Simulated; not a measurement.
# Timings for B2Si126: PBE, HSE06 and more

The system is a supercell of composition B2Si126 with a charge of −2 per cell. A run at the HSE06 level (128 atoms, 1×1×1 shifted k mesh) finished in 38 s, on one NVIDIA H100 GPU and 4 threads of an AMD EPYC 7R13 (Zen 3), building on an earlier run. Every run below took under a minute.

Cell: 128 atoms, edges of 15.471 Å, angles of 60°, 20.46 Å³ per atom. Single points with forces, computed with an electronic-structure code. Settings: no spin polarisation. Hardware for each run: one NVIDIA H100 GPU and 4 threads of an AMD EPYC 7R13 (Zen 3).
- PBE (plane waves to 420 eV with PAW (an earlier set); 2×2×2 shifted mesh; started from an earlier run; also populations and analysis of states): 26 s; gap 0.79 eV, largest force 0.133 eV/Å
- r²SCAN (plane waves to 500 eV with PAW (an earlier set); 2×2×2 shifted mesh): 14 s; gap 0.98 eV, largest force 0.123 eV/Å
- HSE06 (plane waves to 420 eV with PAW (an earlier set); 1×1×1 shifted mesh; started from an earlier run; also populations and analysis of states): 38 s; gap 1.38 eV, largest force 0.090 eV/Å

No ratio to PBE is drawn for r²SCAN or HSE06, since the runs differ in settings.

Each time is the wall time of a single run on a host shared with other jobs, which makes it rough. Other jobs may have used the GPU too. The program was a development build of December 2026, and later builds may differ in speed. Gaps lie between the cell's highest filled and lowest empty level on the k mesh. The results hold for the settings shown, and need not be converged.
